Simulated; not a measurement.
NbAuO2 at 2 levels of theory: results, times and hardware

The system is a crystal of composition NbAuO2. A run at the r²SCAN level (8 atoms, 10×8×4 k mesh) took 2.7 min, on 1 thread of an Arm Neoverse N1. Every run below took under five minutes.

Cell: 8 atoms, space group Pmmn, edges of 3.156, 4.238 and 11.606 Å, angles of 90°, 19.40 Å³ per atom. Single points with forces and stress, computed with an electronic-structure code. Settings: no spin polarisation. Each one ran with 1 thread of an Arm Neoverse N1.

Method  Basis        k mesh  Gap (eV)  Pressure (GPa)  Largest force (eV/Å)  Wall time
PBE     PAW, 420 eV  8×6×2   none      0.2             0.100                 36 s
r²SCAN  PAW, 500 eV  10×8×4  none      −2.6            0.341                 2.7 min

No ratio is drawn from the two times, since the runs differ in settings.

The r²SCAN run was launched with:
    dft run input.yaml --threads 1 --pin off --max-ram 2560MiB --backend cpu --events-out ev --progress --plain --runs-dir out

Times are wall-clock times, each measured once on a shared host, where other jobs can slow it. The program was a development build of December 2026, and later builds may differ in speed. The results hold for the settings shown, and need not be converged.
